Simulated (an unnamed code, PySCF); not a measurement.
C4H3F3 at 13 levels of theory: results, times and hardware

C4H3F3 (SMILES FCC#CC(F)F) has 10 atoms, and is taken here as neutral and with spin multiplicity 1. A run at the CCSD(T)/def2-TZVPP level (259 basis functions) needed 5.7 min in the unnamed code, on 4 threads of an Arm Neoverse V2.

Neighbour distances: C–F 1.36 to 1.38 Å, C–C 1.20 to 1.46 Å, C–H 1.09 Å. Single points, run with the unnamed code. Hardware for each run: 4 threads of an Arm Neoverse V2.

Method      Basis                       Energy (hartree)  Correlation energy (hartree)  HOMO–LUMO gap (eV)  Dipole (D)  Wall time  Notes
BLYP-D4     def2-TZVPP (259 functions)  −453.80359        –                             5.74                –           1.9 s
revPBE-D4   def2-TZVPP (259 functions)  −453.74371        –                             5.78                –           1.9 s
B97M-V      def2-TZVPP (259 functions)  −453.76143        –                             6.37                –           9.0 s
r²SCAN-D4   def2-TZVPP (259 functions)  −453.65259        –                             6.27                1.18        4.6 s      also forces
HSE06-D4    def2-TZVPP (259 functions)  −453.37924        –                             7.30                –           3.0 s
PBE0-D4     def2-TZVPP (259 functions)  −453.39990        –                             8.09                –           2.8 s
r²SCANh-D4  def2-TZVPP (259 functions)  −453.62777        –                             7.13                –           5.5 s
B2PLYP      def2-TZVPP (259 functions)  −453.57653        –                             –                   –           6.0 s      7 frozen orbitals
MP2         def2-QZVPP (489 functions)  −453.14134        −1.47615                      –                   –           23 s       7 frozen orbitals
RPA@PBE     def2-TZVPP (259 functions)  −453.65484        −2.08871                      –                   –           6.0 s      7 frozen orbitals
CCSD(T)     def2-TZVPP (259 functions)  −453.08088        −1.43483                      –                   –           5.7 min    7 frozen orbitals

On like hardware and at like settings, B2PLYP/def2-TZVPP took about 3.2 times as long as BLYP-D4/def2-TZVPP, RPA@PBE/def2-TZVPP about 3.2 times and CCSD(T)/def2-TZVPP about 180 times. No ratio to BLYP-D4/def2-TZVPP is drawn for r²SCAN-D4/def2-TZVPP or MP2/def2-QZVPP, since the runs differ in settings.

Neighbour distances: C–F 1.36 to 1.38 Å, C–C 1.20 to 1.46 Å, C–H 1.09 Å. Single points with forces, computed with PySCF 2.14.0. Settings: 6-31G* (104 functions). Each run used 1 thread of an Intel Xeon at 2.5 GHz (Skylake/Cascade Lake).

Method  Energy (hartree)  HOMO–LUMO gap (eV)  Dipole (D)
TPSS    −453.69663        6.14                1.01
B3LYP   −453.64783        7.81                1.05

The CCSD(T)/def2-TZVPP run was launched with:
    dft run in.yaml --threads 4 --pin off --events-out ev --progress --plain --max-ram 10444MiB

Each time is the wall time of a single run on a shared host, where other jobs can slow it. The times of the unnamed code are those of a development build of December 2026. Unless noted, its times include a search for a lower state from other starts. Results belong to these settings; their convergence is not shown here.
